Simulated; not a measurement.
# How long does r²SCAN take for C2H7OSb?

C2H7OSb (SMILES C[CH](O)[SbH2]) has 11 atoms, and is taken here as neutral and with spin multiplicity 1. A run at the r²SCAN-D4/def2-SVP level (103 basis functions) took 1.9 s, on 2 threads of an Arm Neoverse V1. Every run below took under ten seconds.

Neighbour distances include: C–Sb 2.22 Å, C–O 1.42 Å, C–C 1.51 Å, Sb–H 1.69 to 1.70 Å. Single points, computed with an electronic-structure code. Each one ran with 2 threads of an Arm Neoverse V1.
- r²SCAN-D4 (def2-SVP, 103 functions; no search from other starts; core potential): 1.9 s; energy −395.74449 hartree
- HF (STO-3G, 49 functions): 0.34 s; energy −6404.06180 hartree

No cost ratio is given, since the runs differ in settings.

The r²SCAN-D4/def2-SVP run was launched with `dft run input.yaml --threads 2 --pin off --max-ram 4350MiB --events-out events.jsonl --progress --plain --runs-dir runs`.

Times are wall-clock times, each measured once on a shared host, where other jobs can slow it. The program was a development build of December 2026, and later builds may differ in speed. Unless noted, its times include a search for a lower state from other starts. The results hold for the settings shown, and need not be converged.
